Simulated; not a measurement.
Timings for C3H6AlClO: MP2 and CCSD(T)

C3H6AlClO (SMILES [CH3][Al]([Cl])[CH2]C=O) has 12 atoms, and is taken here as neutral and with spin multiplicity 1. A run at the CCSD(T)/def2-SVP level (122 basis functions) needed 7.5 s, on 2 threads of an Intel Xeon 6975P-C (Granite Rapids).

Neighbour distances include: Al–Cl 2.13 Å, Al–C 1.94 to 1.99 Å, C–O 1.22 Å, C–C 1.49 Å. Single points, run with an electronic-structure code. Each run used 2 threads of an Intel Xeon 6975P-C (Granite Rapids).

Method   Basis                       Energy (hartree)  Correlation energy (hartree)  Wall time  Notes
MP2      def2-TZVPP (292 functions)  −894.55503        −0.99834                      7.2 s      14 frozen orbitals
CCSD(T)  def2-SVP (122 functions)    −893.95952        −0.86642                      7.5 s      14 frozen orbitals

No ratio is drawn from the two times, since the runs differ in settings.

The CCSD(T)/def2-SVP run was launched with:
    dft run input.yaml --threads 2 --pin off --max-ram 5220MiB --events-out events.jsonl --progress --plain --runs-dir runs

Times are wall-clock times, each measured once on a host shared with other jobs, which makes it rough. The program was a development build of December 2026, and later builds may differ in speed. Unless noted, its times include a search for a lower state from other starts. Results belong to these settings; their convergence is not shown here.
